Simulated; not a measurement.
The cost of calculations on In3Al5P8

The system is a periodic cell of composition In3Al5P8. A run at the HSE06 level (64 atoms, 1×1×1 k mesh) finished in 55 s, on one NVIDIA H100 GPU and 2 threads of an AMD EPYC 7R13 (Zen 3). Every run below took under a minute.

Cell: 64 atoms, space group P1, edges of 11.233 Å, angles of 90°, 22.15 Å³ per atom. Single point with forces, populations and analysis of states, run with an electronic-structure code. Settings: plane waves to 420 eV with PAW; a 1×1×1 k mesh; no spin polarisation. HSE06 took 55 s on one NVIDIA H100 GPU and 2 threads of an AMD EPYC 7R13 (Zen 3). Result: gap 2.23 eV, largest force 0.091 eV/Å.

Starting cell: 64 atoms, space group P1, edges of 11.250 Å, angles of 90°, 22.25 Å³ per atom. Relaxation of the atoms and part of the cell, run with an electronic-structure code. Further output: populations. Settings: plane waves to 420 eV with PAW; a 1×1×1 shifted k mesh; no spin polarisation; symmetry off. PBEsol took 33 s on one NVIDIA H100 GPU and 2 threads of an AMD EPYC 7R13 (Zen 3). Result: relaxed volume 22.15 Å³/atom, gap 2.01 eV.

The HSE06 run was launched with:
    dft run in.yaml --threads 2 --pin off --max-ram 20900MiB --runs-dir r --events-out ev --progress --plain --backend cuda --devices 0, --max-vram 18GiB

Each time is the wall time of a single run on a host shared with other jobs, which makes it rough. Other jobs may have used the GPU too. The times of the program are those of a development build of December 2026. Gaps are read on the k mesh, which can miss the band edges. The results hold for the settings shown, and need not be converged.
